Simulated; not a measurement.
# What PBE and CCSDT(Q) cost for SiHO2

SiHO2 has 4 atoms, and is taken here as neutral and with spin multiplicity 4, which need not be its ground state. A run at the CCSDT(Q)/cc-pVTZ level (108 basis functions) finished in 2.8 min, on one NVIDIA H100 GPU and 2 threads of an AMD EPYC 7R13 (Zen 3). Every run below took under ten minutes.

Neighbour distances: Si–O 1.52 to 1.63 Å, O–H 0.96 Å. Single points, run with an electronic-structure code. Settings: unrestricted.

| Method | Basis | Energy (hartree) | Correlation energy (hartree) | Wall time | Hardware | Notes |
| --- | --- | --- | --- | --- | --- | --- |
| PBE | cc-pVTZ (108 functions) | −440.13661 | – | 13 s | 1 × NVIDIA H100 + 2 threads, AMD EPYC 7R13 (Zen 3) |  |
| r²SCAN | cc-pVTZ (108 functions) | −440.35237 | – | 12 s | 1 × NVIDIA H100 + 2 threads, AMD EPYC 7R13 (Zen 3) |  |
| HF | cc-pVTZ (108 functions) | −439.21260 | – | 7.0 s | 1 thread, AMD EPYC 7R13 (Zen 3) |  |
| B3LYP | cc-pVTZ (108 functions) | −440.45761 | – | 9.5 s | 1 × NVIDIA H100 + 2 threads, AMD EPYC 7R13 (Zen 3) |  |
| PBE0 | cc-pVTZ (108 functions) | −440.16227 | – | 8.5 s | 1 × NVIDIA H100 + 2 threads, AMD EPYC 7R13 (Zen 3) |  |
| ωB97M-V | cc-pVTZ (108 functions) | −440.37117 | – | 9.0 s | 1 × NVIDIA H100 + 2 threads, AMD EPYC 7R13 (Zen 3) |  |
| B2PLYP | cc-pVTZ (108 functions) | −440.22603 | – | 8.5 s | 1 × NVIDIA H100 + 2 threads, AMD EPYC 7R13 (Zen 3) | 7 frozen orbitals |
| RPA@PBE | cc-pVTZ (108 functions) | −439.98536 | −0.84498 | 9.5 s | 1 × NVIDIA H100 + 2 threads, AMD EPYC 7R13 (Zen 3) | 7 frozen orbitals |
| CCSD(T) | cc-pVTZ (108 functions) | −439.74005 | −0.52744 | 13 s | 1 × NVIDIA H100 + 2 threads, AMD EPYC 7R13 (Zen 3) | 7 frozen orbitals |
| CCSD(T) | def2-QZVPP (214 functions) | −439.80693 | −0.56706 | 5.8 min | 4 threads, Arm Neoverse V2 | 7 frozen orbitals |
| CCSDT(Q) | cc-pVTZ (108 functions) | −439.74197 | −0.52936 | 2.8 min | 1 × NVIDIA H100 + 2 threads, AMD EPYC 7R13 (Zen 3) | 7 frozen orbitals |

No ratio to PBE/cc-pVTZ is drawn for the higher levels, because of different hardware or settings or searches for a lower state. CCSDT(Q)/cc-pVTZ lies 1.92 millihartree below CCSD(T)/cc-pVTZ. A busy host probably lengthened several of these runs.

The CCSDT(Q)/cc-pVTZ run was launched with `dft run in.yaml --threads 2 --pin off --events-out ev --progress --plain --max-ram 24576MiB --backend cuda --devices 0, --max-vram 18GiB`.

Times are wall-clock times, each measured once on a shared host, where other jobs can slow it. Other jobs may have used the GPU too. The times of the program are those of a development build of December 2026. Unless noted, its times include a search for a lower state from other starts. Results belong to these settings; their convergence is not shown here.
